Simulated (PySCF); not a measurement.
# SiH2BrCl2 at 8 levels of theory: results, times and hardware

SiH2BrCl2 has 6 atoms, and is taken here as neutral and with spin multiplicity 2. A run at the CCSD(T)/def2-SVP level (96 basis functions) took 69 s in PySCF, on 2 threads of an Intel Xeon Platinum 8488C (Sapphire Rapids).

Neighbour distances: Si–Cl 2.04 Å, Si–H 1.47 to 1.48 Å. No bond of normal length joins SiH2Cl2 and Br, which come within 2.88 Å. The geometry comes from a search for a transition state. Single points, computed with PySCF 2.14.0. Settings: unrestricted; density fitting. Each run used 2 threads of an Intel Xeon Platinum 8488C (Sapphire Rapids).

| Method | Basis | Energy (hartree) | Correlation energy (hartree) | Dipole (D) | Wall time | Notes |
| --- | --- | --- | --- | --- | --- | --- |
| PBE-D4 | def2-TZVPP (202 functions) | −3784.42857 | – | 0.86 | 28 s |  |
| r²SCAN-D4 | def2-TZVPP (202 functions) | −3785.23983 | – | 0.81 | 54 s |  |
| B3LYP-D4 | def2-TZVPP (202 functions) | −3785.43222 | – | 0.87 | 45 s |  |
| PBE0-D4 | def2-TZVPP (202 functions) | −3784.62246 | – | 0.93 | 4.3 min |  |
| ωB97M-V | def2-TZVPP (202 functions) | −3785.13141 | – | 0.96 | 3.1 min |  |
| B2PLYP | def2-TZVPP (202 functions) | −3784.54374 | – | – | 2.6 min | 29 frozen orbitals |
| MP2 | def2-TZVPP (202 functions) | −3782.27093 | −0.63876 | – | 75 s | 29 frozen orbitals |
| CCSD(T) | def2-SVP (96 functions) | −3781.41889 | −0.52687 | – | 69 s | 29 frozen orbitals |

At the same numerical settings on the same kind of machine, ωB97M-V/def2-TZVPP took about 6.8 times as long as PBE-D4/def2-TZVPP, B2PLYP/def2-TZVPP about 5.7 times and MP2/def2-TZVPP about 2.7 times. No ratio to PBE-D4/def2-TZVPP is drawn for CCSD(T)/def2-SVP, since the runs differ in settings.

The CCSD(T)/def2-SVP run was launched with `python input.py`.

Times are wall-clock times, each measured once on a host shared with other jobs, which makes it rough. Results belong to these settings; their convergence is not shown here.
